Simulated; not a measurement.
# CH4AlSi: results and run times by method

CH4AlSi (SMILES C=[Si+][AlH2]) has 7 atoms, and is taken here with a charge of +1 and with spin multiplicity 1. A run at the r²SCAN-D4/def2-SVP level (70 basis functions) needed 0.70 s, on 2 threads of an Intel Xeon Platinum 8488C (Sapphire Rapids). Every run below took under ten seconds.

Neighbour distances: Al–Si 2.49 Å, Si–C 1.76 Å, Al–H 1.54 Å, C–H 1.08 to 1.09 Å. Single points, computed with an electronic-structure code. Hardware for each run: 2 threads of an Intel Xeon Platinum 8488C (Sapphire Rapids).

| Method | Basis | Energy (hartree) | HOMO–LUMO gap (eV) | Wall time | Notes |
| --- | --- | --- | --- | --- | --- |
| r²SCAN-D4 | def2-SVP (70 functions) | −571.75837 | 1.45 | 0.70 s | no search from other starts |
| HF | STO-3G (27 functions) | −564.06529 | – | 0.10 s |  |

No cost ratio is given, since the runs differ in settings.

The r²SCAN-D4/def2-SVP run was launched with `dft run input.yaml --threads 2 --pin off --max-ram 4350MiB --events-out events.jsonl --progress --plain --runs-dir runs`.

Each time is the wall time of a single run on a shared host, where other jobs can slow it. The times of the program are those of a development build of December 2026. Unless noted, its times include a search for a lower state from other starts. The results hold for the settings shown, and need not be converged.
